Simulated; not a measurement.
# C3H9OSi: results and run times by method

C3H9OSi (SMILES CC[CH]O[SiH3]) has 14 atoms, and is taken here as neutral and with spin multiplicity 2. A run at the r²SCAN-D4/def2-SVP level (119 basis functions) needed 4.5 s, on 2 threads of an Arm Neoverse V1.

Neighbour distances include: Si–O 1.62 Å, C–O 1.34 Å, C–C 1.48 to 1.54 Å, Si–H 1.45 to 1.47 Å. Single points, run with an electronic-structure code. Settings: unrestricted. Each one ran with 2 threads of an Arm Neoverse V1.
- r²SCAN-D4 (def2-SVP, 119 functions; no search from other starts): 4.5 s; energy −484.03383 hartree
- HF (STO-3G, 38 functions): 0.22 s; energy −476.87426 hartree

No ratio is drawn from the two times, since the runs differ in settings.

The r²SCAN-D4/def2-SVP run was launched with `dft run input.yaml --threads 2 --pin off --max-ram 4350MiB --events-out events.jsonl --progress --plain --runs-dir runs`.

Times are wall-clock times, each measured once on a host shared with other jobs, which makes it rough. The times of the program are those of a development build of December 2026. Unless noted, its times include a search for a lower state from other starts. Results belong to these settings; their convergence is not shown here.
